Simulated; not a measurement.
What PBE and PBE0 cost for CH11AlB2Si2

CH11AlB2Si2 (SMILES B[SiH2][SiH](B)[AlH][CH3]) has 17 atoms, and is taken here as neutral and with spin multiplicity 1. A geometry optimisation at the PBE0/STO-3G level (53 basis functions) finished in 83 s, on 1 thread of an Arm Neoverse V2.

Neighbour distances at the start include: Si–Si 2.24 Å, Al–Si 2.32 Å, B–Si 1.89 to 1.98 Å, Al–C 2.01 Å. Geometry optimisations, run with an electronic-structure code. Settings: STO-3G (53 functions).

Method  Energy (hartree)  Dipole (D)  Wall time  Hardware
PBE     −904.44596        1.11        1.7 min    1 thread, Arm Neoverse V1
PBE0    −904.61962        1.04        83 s       1 thread, Arm Neoverse V2

No ratio is drawn from the two times, since the runs differ in hardware and settings.

The PBE0 run was launched with:
    dft run input.yaml --threads 1 --pin off --max-ram 2048MiB --backend cpu --events-out ev --progress --plain --runs-dir out

Each time is the wall time of a single run on a shared host, where other jobs can slow it. The times of the program are those of a development build of December 2026. Unless noted, its times include a search for a lower state from other starts. The results hold for the settings shown, and need not be converged.
